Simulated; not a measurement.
# The cost of calculations on CH3AlGa

CH3AlGa has 6 atoms, and is taken here as neutral and with spin multiplicity 2. A run at the r²SCAN-D4/def2-SVP level (79 basis functions) needed 4.8 s, on 1 thread of an Intel Xeon Platinum 8259CL (Cascade Lake).

Neighbour distances: Ga–C 2.32 Å, Al–C 1.95 Å, C–H 1.12 Å. No bond of normal length joins CH2AlGa and H, which come within 1.95 Å. Single points, run with an electronic-structure code. Settings: unrestricted. Hardware for each run: 1 thread of an Intel Xeon Platinum 8259CL (Cascade Lake).

| Method | Basis | Energy (hartree) | Wall time | Notes |
| --- | --- | --- | --- | --- |
| r²SCAN-D4 | def2-SVP (79 functions) | −2206.66107 | 4.8 s | no search from other starts |
| HF | STO-3G (35 functions) | −2178.99878 | 9.0 s |  |

No cost ratio is given, since the runs differ in settings. ⟨S²⟩ of the unrestricted determinant reaches 1.18, against 0.75 for a pure spin state.

The r²SCAN-D4/def2-SVP run was launched with `dft run input.yaml --threads 1 --pin off --max-ram 2610MiB --events-out events.jsonl --progress --plain --runs-dir runs`.

Times are wall-clock times, each measured once on a shared host, where other jobs can slow it. The program was a development build of December 2026, and later builds may differ in speed. Unless noted, its times include a search for a lower state from other starts. The results hold for the settings shown, and need not be converged.
